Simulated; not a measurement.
AlBH2OCl at 4 levels of theory: results, times and hardware

AlBH2OCl (SMILES O=[B][AlH2-][Cl]) has 6 atoms, and is taken here with a charge of −1 and with spin multiplicity 1. A run at the CCSD(T)/def2-SVPD level (110 basis functions) finished in 5.4 s, on 2 threads of an Arm Neoverse V2.

Neighbour distances: Al–Cl 2.24 Å, Al–B 2.17 Å, B–O 1.22 Å, Al–H 1.62 Å. Single points, computed with an electronic-structure code. Each one ran with 2 threads of an Arm Neoverse V2.

Method   Basis                        Energy (hartree)  Correlation energy (hartree)  HOMO–LUMO gap (eV)  Wall time  Notes
PBE0     def2-TZVPD (184 functions)   −803.77801        –                             6.79                3.6 s      also forces
MP2      def2-TZVPPD (210 functions)  −802.98892        −0.61168                      –                   2.9 s      12 frozen orbitals
CCSD(T)  def2-SVPD (110 functions)    −802.57996        −0.54923                      –                   5.4 s      12 frozen orbitals

No ratio to PBE0/def2-TZVPD is drawn for MP2/def2-TZVPPD or CCSD(T)/def2-SVPD, since the runs differ in settings.

Another geometry was used too. Neighbour distances: Al–Cl 2.10 Å, Al–B 2.12 Å, B–O 1.21 Å, Al–H 1.62 Å. Single point, computed with an electronic-structure code. Settings: def2-SVPD (110 functions); no search from other starts. r²SCAN-D4 took 1.6 s on 2 threads of an Arm Neoverse V2. Result: energy −803.70273 hartree.

The CCSD(T)/def2-SVPD run was launched with:
    dft run input.yaml --threads 2 --pin off --max-ram 4350MiB --events-out events.jsonl --progress --plain --runs-dir runs

Each time is the wall time of a single run on a shared host, where other jobs can slow it. The program was a development build of December 2026, and later builds may differ in speed. Unless noted, its times include a search for a lower state from other starts. Results belong to these settings; their convergence is not shown here.
